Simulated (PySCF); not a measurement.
# How long does PBE0 take for C6H10FN?

C6H10FN (SMILES C=NCC1(F)CCC1) has 18 atoms, and is taken here as neutral and with spin multiplicity 1. An NMR calculation at the PBE0/pcSseg-1 level (186 basis functions) needed 74 s in PySCF, on 1 thread of an AMD EPYC.

Neighbour distances: C–F 1.38 Å, C–N 1.26 to 1.43 Å, C–C 1.52 to 1.54 Å, C–H 1.10 to 1.11 Å. TDDFT calculation with polarisability, run with PySCF 2.14.0 (with in-house routines). Settings: def2-SVPD (243 functions); density fitting; continuum solvent, cyclohexane. ωB97X-D (6 singlets) took 2.1 min on 1 thread of an AMD EPYC. Result: lowest singlet excitation 4.98 eV, HOMO–LUMO gap 10.75 eV.

The geometry is the same as above. NMR calculation, run with PySCF 2.14.0 (with in-house routines). Settings: pcSseg-1 (186 functions); density fitting; continuum solvent, cyclohexane. PBE0 took 74 s on 1 thread of an AMD EPYC. Result: mean C shielding 116.8 ppm, mean H shielding 27.86 ppm, HOMO–LUMO gap 7.06 eV.

Each time is the wall time of a single run on a host shared with other jobs, which makes it rough. Results belong to these settings; their convergence is not shown here.
